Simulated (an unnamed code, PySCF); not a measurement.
# CH3S at 13 levels of theory: results, times and hardware

CH3S has 5 atoms, and is taken here with a charge of +1 and with spin multiplicity 3, which need not be its ground state. A run at the CCSDT(Q)/cc-pVDZ level (47 basis functions) took 33 s in the unnamed code, on 1 thread of an Arm Neoverse V1.

Neighbour distances: C–S 1.78 Å, C–H 1.09 to 1.10 Å. Single points, run with the unnamed code. Each run used 1 thread of an Arm Neoverse V1.

| Method | Basis | Energy (hartree) | Correlation energy (hartree) | Wall time | Notes |
| --- | --- | --- | --- | --- | --- |
| PBE | cc-pVDZ (47 functions) | −437.49212 | – | 1.0 s | unrestricted |
| r²SCAN | cc-pVDZ (47 functions) | −437.66846 | – | 2.5 s | unrestricted |
| HF | cc-pVDZ (47 functions) | −436.82271 | – | 0.30 s | unrestricted |
| B3LYP | cc-pVDZ (47 functions) | −437.73965 | – | 1.5 s | unrestricted |
| HSE06 | cc-pVDZ (47 functions) | −437.52349 | – | 1.8 s | unrestricted |
| ωB97M-V | cc-pVDZ (47 functions) | −437.66596 | – | 6.5 s | unrestricted |
| B2PLYP | cc-pVDZ (47 functions) | −437.53674 | – | 1.6 s | 6 frozen orbitals; unrestricted |
| MP2 | cc-pVDZ (47 functions) | −437.05239 | −0.22968 | 0.72 s | 6 frozen orbitals; unrestricted |
| RPA@PBE | cc-pVDZ (47 functions) | −437.22356 | −0.42496 | 1.7 s | 6 frozen orbitals; unrestricted |
| SC-NEVPT2(12,7) | STO-3G (17 functions) | −432.15357 | – | 0.12 s | frozen core; restricted open-shell; density fitting |
| CCSD(T) | cc-pVDZ (47 functions) | −437.09555 | −0.27284 | 1.3 s | 6 frozen orbitals; unrestricted |
| CCSDT(Q) | cc-pVDZ (47 functions) | −437.09682 | −0.27410 | 33 s | 6 frozen orbitals; unrestricted |

No ratio to PBE/cc-pVDZ is drawn for the higher levels, because of different settings or searches for a lower state. CCSDT(Q)/cc-pVDZ lies 1.27 millihartree below CCSD(T)/cc-pVDZ.

Another geometry was used too. Neighbour distances: C–S 1.79 Å, C–H 1.10 to 1.11 Å. Single points, run with PySCF 2.14.0 (with in-house routines). Settings: ma-def2-TZVP (94 functions); unrestricted. Each run used 1 thread of an Arm Neoverse V1.

| Method | Energy (hartree) | Correlation energy (hartree) | Notes |
| --- | --- | --- | --- |
| HF | −436.84589 | – | density fitting |
| ωB97X-D3(BJ) | −437.77286 | – | density fitting |
| MP2 | −437.12551 | −0.27959 | 6 frozen orbitals |
| CCSD(T) | −437.17579 | −0.32987 | 6 frozen orbitals |

No ratio to HF is drawn for ωB97X-D3(BJ), MP2 or CCSD(T), because of different settings or a very short run. MP2 gives 85 % of the correlation energy of CCSD(T).

The CCSDT(Q)/cc-pVDZ run was launched with `dft run in.yaml --threads 1 --pin off --events-out ev --progress --plain --max-ram 2393MiB`.

Each time is the wall time of a single run on a host shared with other jobs, which makes it rough. The times of the unnamed code are those of a development build of December 2026. Unless noted, its times include a search for a lower state from other starts. Results belong to these settings; their convergence is not shown here.
